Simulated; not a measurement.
Timings for Al2H4O: BLYP, CCSD(T) and more

Al2H4O (SMILES [AlH2][O][AlH2]) has 7 atoms, and is taken here as neutral and with spin multiplicity 1. A run at the CCSD(T)/def2-TZVPP level (171 basis functions) needed 18 s, on 2 threads of an Arm Neoverse V1. Every run below took under a minute.

Neighbour distances: Al–O 1.68 Å, Al–H 1.58 Å. Single points, computed with an electronic-structure code. Each one ran with 2 threads of an Arm Neoverse V1.

Method      Basis                       Energy (hartree)  Correlation energy (hartree)  HOMO–LUMO gap (eV)  Wall time  Notes
BLYP-D4     def2-TZVPP (171 functions)  −562.62015        –                             5.15                1.6 s
revPBE-D4   def2-TZVPP (171 functions)  −562.48956        –                             5.21                1.5 s
B97M-V      def2-TZVPP (171 functions)  −562.49217        –                             5.64                7.0 s
r²SCAN-D4   def2-TZVPP (171 functions)  −562.52460        –                             5.83                4.3 s      also forces
HSE06-D4    def2-TZVPP (171 functions)  −562.28509        –                             6.44                2.5 s
PBE0-D4     def2-TZVPP (171 functions)  −562.30150        –                             7.21                2.1 s
r²SCANh-D4  def2-TZVPP (171 functions)  −562.51624        –                             6.56                4.6 s
PBE-QIDH    def2-TZVPP (171 functions)  −562.11679        –                             –                   3.9 s      11 frozen orbitals
MP2         def2-QZVPP (317 functions)  −561.62484        −0.43095                      –                   11 s       11 frozen orbitals
RPA@PBE     def2-TZVPP (171 functions)  −561.83790        −0.70528                      –                   3.7 s      11 frozen orbitals
CCSD(T)     def2-TZVPP (171 functions)  −561.61693        −0.44203                      –                   18 s       11 frozen orbitals

With matching settings and hardware, PBE-QIDH/def2-TZVPP took about 2.3 times as long as BLYP-D4/def2-TZVPP, RPA@PBE/def2-TZVPP about 2.2 times and CCSD(T)/def2-TZVPP about 11 times. No ratio to BLYP-D4/def2-TZVPP is drawn for r²SCAN-D4/def2-TZVPP or MP2/def2-QZVPP, since the runs differ in settings.

The CCSD(T)/def2-TZVPP run was launched with:
    dft run in.yaml --threads 2 --pin off --events-out ev --progress --plain --max-ram 4352MiB

Times are wall-clock times, each measured once on a shared host, where other jobs can slow it. The times of the program are those of a development build of December 2026. Unless noted, its times include a search for a lower state from other starts. Results belong to these settings; their convergence is not shown here.
